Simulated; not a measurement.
# Si8NO16 at 3 levels of theory: results, times and hardware

The system is a supercell of composition Si8NO16. A run at the HSE06 level (25 atoms, 1×1×1 shifted k mesh) needed 35 s, on 8 threads of an Arm Neoverse V2, building on an earlier run. Every run below took under five minutes.

Cell: 25 atoms, edges of 8.726, 8.726 and 7.186 Å, angles of 65.7°, 65.7° and 48.6°, 14.65 Å³ per atom. Single points with forces, run with an electronic-structure code. Settings: a 1×1×1 shifted k mesh; spin-polarised; total moment held. Hardware for each run: 8 threads of an Arm Neoverse V2.

| Method | Basis | Gap (eV) | Largest force (eV/Å) | Net moment (μB) | Wall time | Notes |
| --- | --- | --- | --- | --- | --- | --- |
| PBE | PAW (an earlier set), 550 eV | 1.68 | 0.129 | 1.00 | 8.9 s |  |
| r²SCAN | PAW (an earlier set), 500 eV | 2.92 | 0.286 | 1.00 | 64 s |  |
| HSE06 | PAW (an earlier set), 420 eV | 4.34 | 0.333 | 1.00 | 35 s | started from an earlier run; also populations, field gradients and analysis of states |

No ratio to PBE is drawn for r²SCAN or HSE06, since the runs differ in settings.

The HSE06 run was launched with `dft run input.yaml --threads 8 --pin off --max-ram 19783MiB --backend cpu --events-out ev --progress --plain --runs-dir out`.

Each time is the wall time of a single run on a host shared with other jobs, which makes it rough. The times of the program are those of a development build of December 2026. With spin, its times can include a search for a lower state. Gaps lie between the cell's highest filled and lowest empty level on the k mesh. The 1×1×1 mesh is coarse, and a denser one would cost more. The results hold for the settings shown, and need not be converged.
